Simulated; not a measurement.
# The cost of calculations on CBNSe

CBNSe (SMILES N#CB=[Se]) has 4 atoms, and is taken here as neutral and with spin multiplicity 1. A run at the CCSD(T)/def2-TZVPP level (141 basis functions) finished in 14 s, on 1 thread of an Arm Neoverse V1. Every run below took under a minute.

Neighbour distances: B–Se 1.75 Å, C–N 1.18 Å, B–C 1.49 Å. Single points, computed with an electronic-structure code. Each run used 1 thread of an Arm Neoverse V1.

| Method | Basis | Energy (hartree) | Correlation energy (hartree) | HOMO–LUMO gap (eV) | Dipole (D) | Wall time | Notes |
| --- | --- | --- | --- | --- | --- | --- | --- |
| PBE0 | def2-TZVPD (168 functions) | −2518.86998 | – | 5.47 | 1.85 | 7.8 s | also forces |
| CCSD(T) | def2-TZVPP (141 functions) | −2517.61963 | −0.72968 | – | – | 14 s | 12 frozen orbitals |

No ratio is drawn from the two times, since the runs differ in settings.

Another geometry was used too. Neighbour distances: B–Se 1.71 Å, C–N 1.15 Å, B–C 1.48 Å. Single point, run with an electronic-structure code. Settings: def2-SVP (74 functions); no search from other starts. r²SCAN-D4 took 2.0 s on 1 thread of an Arm Neoverse V1. Result: energy −2518.80309 hartree.

The CCSD(T)/def2-TZVPP run was launched with `dft run input.yaml --threads 1 --pin off --max-ram 2610MiB --events-out events.jsonl --progress --plain --runs-dir runs`.

Times are wall-clock times, each measured once on a shared host, where other jobs can slow it. The times of the program are those of a development build of December 2026. Unless noted, its times include a search for a lower state from other starts. The results hold for the settings shown, and need not be converged.
